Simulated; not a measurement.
# What BHLYP and PBE0 cost for BAsH3

BAsH3 has 5 atoms, and is taken here as neutral and with spin multiplicity 2. A geometry optimisation at the PBE0/def2-TZVP level (97 basis functions) needed 28 s, on 1 thread of an Intel Xeon Platinum 8375C (Ice Lake).

Neighbour distances at the start: B–As 1.91 Å, As–H 1.50 to 1.52 Å, B–H 1.16 Å. Geometry optimisation, computed with an electronic-structure code. Settings: def2-TZVP (97 functions); unrestricted. PBE0 took 28 s on 1 thread of an Intel Xeon Platinum 8375C (Ice Lake). Result: energy −2262.11940 hartree, dipole 0.76 D.

Neighbour distances at the start: B–As 1.92 Å, As–H 1.50 to 1.52 Å, B–H 1.16 Å. Geometry optimisation, computed with an electronic-structure code. Settings: def2-TZVP (97 functions); unrestricted. BHLYP-D4 took 16 s on 2 threads of an Arm Neoverse V2. Result: energy −2262.40518 hartree, dipole 0.65 D.

The PBE0 run was launched with `dft run in.yaml --threads 1 --pin off --events-out ev --progress --plain --max-ram 2176MiB`.

Times are wall-clock times, each measured once on a host shared with other jobs, which makes it rough. The program was a development build of December 2026, and later builds may differ in speed. Unless noted, its times include a search for a lower state from other starts. Results belong to these settings; their convergence is not shown here.
